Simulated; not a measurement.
# What PBEsol and HSE06 cost for Pb3SnO8

The system is a periodic cell of composition Pb3SnO8. A run at the HSE06 level (72 atoms, 1×1×1 shifted k mesh) needed 34 s, on one NVIDIA GB300 GPU and 8 threads of an Arm Neoverse V2. Every run below took under a minute.

Cell: 72 atoms, space group P2, edges of 9.836, 9.927 and 10.060 Å, angles of 90°, 13.64 Å³ per atom. Single point with forces, populations and analysis of states, computed with an electronic-structure code. Settings: plane waves to 420 eV with PAW; a 1×1×1 shifted k mesh; no spin polarisation; symmetry off. HSE06 took 34 s on one NVIDIA GB300 GPU and 8 threads of an Arm Neoverse V2. Result: gap 1.91 eV, largest force 0.205 eV/Å.

Starting cell: 72 atoms, space group P1, edges of 9.880, 9.880 and 10.081 Å, angles of 90°, 13.67 Å³ per atom. Relaxation of the atoms and part of the cell, computed with an electronic-structure code. Further output: populations. Settings: plane waves to 420 eV with PAW; a 1×1×1 shifted k mesh; no spin polarisation; symmetry off. PBEsol took 16 s on one NVIDIA GB300 GPU and 8 threads of an Arm Neoverse V2. Result: relaxed volume 13.64 Å³/atom, gap 0.71 eV.

The HSE06 run was launched with `dft run in.yaml --threads 8 --pin off --max-ram 118750MiB --runs-dir r --events-out ev --progress --plain --backend cuda --devices 0,`.

Each time is the wall time of a single run on a host shared with other jobs, which makes it rough. Other jobs may have used the GPU too. The program was a development build of December 2026, and later builds may differ in speed. Gaps are read on the k mesh, which can miss the band edges. The results hold for the settings shown, and need not be converged.
